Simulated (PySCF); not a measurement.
The cost of calculations on In2H6S2

In2H6S2 has 10 atoms, and is taken here with a charge of +1 and with spin multiplicity 2. A run at the B3LYP-D3(BJ)/ma-def2-SVP level (134 basis functions) took 93 s in PySCF, on 1 thread of an Arm Neoverse V1. Every run below took under five minutes.

Neighbour distances: In–S 2.62 to 2.63 Å, In–H 1.71 to 1.72 Å, S–H 1.35 Å. Single points, computed with PySCF 2.14.0 (with in-house routines). Settings: unrestricted; density fitting; core potential. Each one ran with 1 thread of an Arm Neoverse V1.

Method        Basis                        Energy (hartree)  Wall time
B3LYP-D3(BJ)  ma-def2-SVP (134 functions)  −1179.90934       93 s
M06           def2-SVP (118 functions)     −1179.81287       2.3 min

No ratio is drawn from the two times, since the runs differ in settings.

Times are wall-clock times, each measured once on a host shared with other jobs, which makes it rough. Results belong to these settings; their convergence is not shown here.
